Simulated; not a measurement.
# Timings for Mg2TeSe: PBE, HSE06 and more

The system is a crystal of composition Mg2TeSe. A run at the HSE06 level (4 atoms, 4×4×4 k mesh) needed 50 s, on 4 threads of an Arm Neoverse V2. Every run below took under a minute.

Cell: 4 atoms, space group R-3m, edges of 7.003 Å, angles of 33.6°, 23.36 Å³ per atom. Single points, run with an electronic-structure code. Settings: no spin polarisation.
- PBE (plane waves to 420 eV with PAW; 6×6×6 mesh; also optical spectra): 16 s on 4 threads of an Arm Neoverse V2; gap 0.51 eV
- r²SCAN (plane waves to 500 eV with PAW; 6×6×6 mesh; also forces and stress): 18 s on 4 threads of an AMD EPYC (Zen 3); gap 1.07 eV, pressure 0.0 GPa
- HSE06 (plane waves to 420 eV with PAW; 4×4×4 mesh; also forces, stress and bands on a path): 50 s on 4 threads of an Arm Neoverse V2; gap 1.18 eV, pressure −0.2 GPa

No ratio to PBE is drawn for r²SCAN or HSE06, since the runs differ in hardware or settings.

The HSE06 run was launched with `dft run input.yaml --threads 4 --pin off --max-ram 3686MiB --backend cpu --events-out ev --progress --plain --runs-dir out`.

Each time is the wall time of a single run on a host shared with other jobs, which makes it rough. The program was a development build of December 2026, and later builds may differ in speed. Gaps are read on the k mesh, which can miss the band edges. The results hold for the settings shown, and need not be converged.
